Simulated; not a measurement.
# What LDA and CCSD(T) cost for C3H7GaSi

C3H7GaSi has 12 atoms, and is taken here as neutral and with spin multiplicity 1. A run at the CCSD(T)/def2-TZVPP level (281 basis functions) needed 5.8 min, on 4 threads of an Arm Neoverse V1. Every run below took under ten minutes.

Neighbour distances include: Ga–C 1.96 Å, Si–C 1.84 to 2.27 Å, C–C 1.35 to 1.51 Å, Ga–H 1.57 Å. Single points, computed with an electronic-structure code. Hardware for each run: 4 threads of an Arm Neoverse V1.

| Method | Basis | Energy (hartree) | Correlation energy (hartree) | HOMO–LUMO gap (eV) | Dipole (D) | Wall time | Notes |
| --- | --- | --- | --- | --- | --- | --- | --- |
| LDA | def2-TZVPP (281 functions) | −2327.55858 | – | 3.64 | – | 2.6 s |  |
| revPBE-D4 | def2-TZVPP (281 functions) | −2332.66124 | – | 3.83 | – | 3.6 s |  |
| B97M-V | def2-TZVPP (281 functions) | −2332.43294 | – | 4.04 | – | 17 s |  |
| r²SCAN-D4 | def2-TZVPP (281 functions) | −2332.75690 | – | 4.20 | 0.95 | 9.0 s | also forces |
| HSE06-D4 | def2-TZVPP (281 functions) | −2332.33764 | – | 4.84 | – | 7.0 s |  |
| PBE0-D4 | def2-TZVPP (281 functions) | −2332.35274 | – | 5.60 | – | 7.0 s |  |
| r²SCAN0-D4 | def2-TZVPP (281 functions) | −2332.71660 | – | 5.87 | – | 9.5 s |  |
| B2PLYP | def2-TZVPP (281 functions) | −2332.26608 | – | – | – | 11 s | 17 frozen orbitals |
| MP2 | def2-QZVPP (540 functions) | −2331.03103 | −1.12636 | – | – | 56 s | 17 frozen orbitals |
| RPA@PBE | def2-TZVPP (281 functions) | −2331.17539 | −1.40082 | – | – | 8.5 s | 17 frozen orbitals |
| CCSD(T) | def2-TZVPP (281 functions) | −2330.76781 | −0.91773 | – | – | 5.8 min | 17 frozen orbitals |

With matching settings and hardware, B2PLYP/def2-TZVPP took about 4.2 times as long as LDA/def2-TZVPP, RPA@PBE/def2-TZVPP about 3.3 times and CCSD(T)/def2-TZVPP about 130 times. No ratio to LDA/def2-TZVPP is drawn for r²SCAN-D4/def2-TZVPP or MP2/def2-QZVPP, since the runs differ in settings.

The CCSD(T)/def2-TZVPP run was launched with `dft run in.yaml --threads 4 --pin off --events-out ev --progress --plain --max-ram 10444MiB`.

Times are wall-clock times, each measured once on a shared host, where other jobs can slow it. The program was a development build of December 2026, and later builds may differ in speed. Unless noted, its times include a search for a lower state from other starts. The results hold for the settings shown, and need not be converged.
